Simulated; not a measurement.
How long does CCSD(T) take for Si2H4O4I4?

Si2H4O4I4 has 14 atoms, and is taken here as neutral and with spin multiplicity 1. A run at the CCSD(T)/def2-TZVP level (392 basis functions) finished in 60 s, on one NVIDIA H100 GPU and 4 threads of an AMD EPYC 7R13 (Zen 3). Every run below took under five minutes.

Neighbour distances: Si–I 2.44 to 2.45 Å, Si–O 1.64 to 1.66 Å, O–H 0.96 Å. No bond of normal length joins SiI4 and SiH4O4, which come within 2.95 Å. Single points, run with an electronic-structure code. Settings: core potential. Each run used one NVIDIA H100 GPU and 4 threads of an AMD EPYC 7R13 (Zen 3).

Method     Basis                      Energy (hartree)  Dipole (D)  Wall time  Notes
LDA        def2-TZVPP                 −2067.58072       2.67        5.3 s      also forces
PBE-D4     def2-TZVPP                 −2073.04136       2.54        5.2 s      also forces
B97M-V     def2-TZVPP                 −2073.37538       2.53        7.1 s      also forces
r²SCAN-D4  def2-TZVPP                 −2073.96090       2.53        6.2 s      also forces
B3LYP-D4   def2-TZVPP                 −2074.12784       2.56        8.2 s      also forces
PBE0-D4    def2-TZVPP                 −2073.19492       2.58        6.6 s      also forces
ωB97M-V    def2-TZVPP                 −2073.50087       2.53        6.6 s      also forces
PBE-QIDH   def2-TZVPP                 −2072.36435       –           4.8 s
MP2        def2-TZVPP                 −2070.03655       –           7.7 s
CCSD(T)    def2-TZVP (392 functions)  −2069.98546       –           60 s

No ratio to PBE-D4/def2-TZVPP is drawn for the higher levels, because of different settings or a GPU on a shared host.

Times are wall-clock times, each measured once on a host shared with other jobs, which makes it rough. Other jobs may have used the GPU too. The times of the program are those of a development build of December 2026. Unless noted, its times include a search for a lower state from other starts. The results hold for the settings shown, and need not be converged.
